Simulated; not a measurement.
# C6H12O2 at 11 levels of theory: results, times and hardware

C6H12O2 (SMILES CCC(C)C(=O)OC) has 20 atoms, and is taken here as neutral and with spin multiplicity 1. A run at the CCSD(T)/def2-TZVPP level (416 basis functions) finished in 37 s, on one NVIDIA H100 GPU and 2 threads of an AMD EPYC 7R13 (Zen 3). Every run below took under a minute.

Neighbour distances: C–O 1.20 to 1.42 Å, C–C 1.51 to 1.53 Å, C–H 1.09 Å. Single points, computed with an electronic-structure code. Each run used one NVIDIA H100 GPU and 2 threads of an AMD EPYC 7R13 (Zen 3).

| Method | Basis | Energy (hartree) | Correlation energy (hartree) | HOMO–LUMO gap (eV) | Dipole (D) | Wall time | Notes |
| --- | --- | --- | --- | --- | --- | --- | --- |
| BLYP-D4 | def2-TZVPP (416 functions) | −386.35952 | – | 5.49 | – | 6.5 s |  |
| revPBE-D4 | def2-TZVPP (416 functions) | −386.41010 | – | 5.49 | – | 3.2 s |  |
| B97M-V | def2-TZVPP (416 functions) | −386.44681 | – | 6.29 | – | 7.0 s |  |
| r²SCAN-D4 | def2-TZVPP (416 functions) | −386.26824 | – | 6.05 | 1.67 | 4.9 s | also forces |
| HSE06-D4 | def2-TZVPP (416 functions) | −386.02339 | – | 7.44 | – | 4.6 s |  |
| PBE0-D4 | def2-TZVPP (416 functions) | −386.04574 | – | 8.24 | – | 8.0 s |  |
| r²SCANh-D4 | def2-TZVPP (416 functions) | −386.24994 | – | 7.08 | – | 4.0 s |  |
| B2PLYP | def2-TZVPP (416 functions) | −386.16219 | – | – | – | 9.0 s | 8 frozen orbitals |
| MP2 | def2-QZVPP (816 functions) | −385.70630 | −1.59556 | – | – | 9.0 s | 8 frozen orbitals |
| RPA@PBE | def2-TZVPP (416 functions) | −386.42533 | −2.41965 | – | – | 4.7 s | 8 frozen orbitals |
| CCSD(T) | def2-TZVPP (416 functions) | −385.70776 | −1.61463 | – | – | 37 s | 8 frozen orbitals |

No ratio to BLYP-D4/def2-TZVPP is drawn for the higher levels, because of different settings or a GPU on a shared host.

The CCSD(T)/def2-TZVPP run was launched with `dft run in.yaml --threads 2 --pin off --events-out ev --progress --plain --max-ram 32768MiB --backend cuda --devices 0, --max-vram 18GiB`.

Each time is the wall time of a single run on a host shared with other jobs, which makes it rough. Other jobs may have used the GPU too. The times of the program are those of a development build of December 2026. Unless noted, its times include a search for a lower state from other starts. Results belong to these settings; their convergence is not shown here.
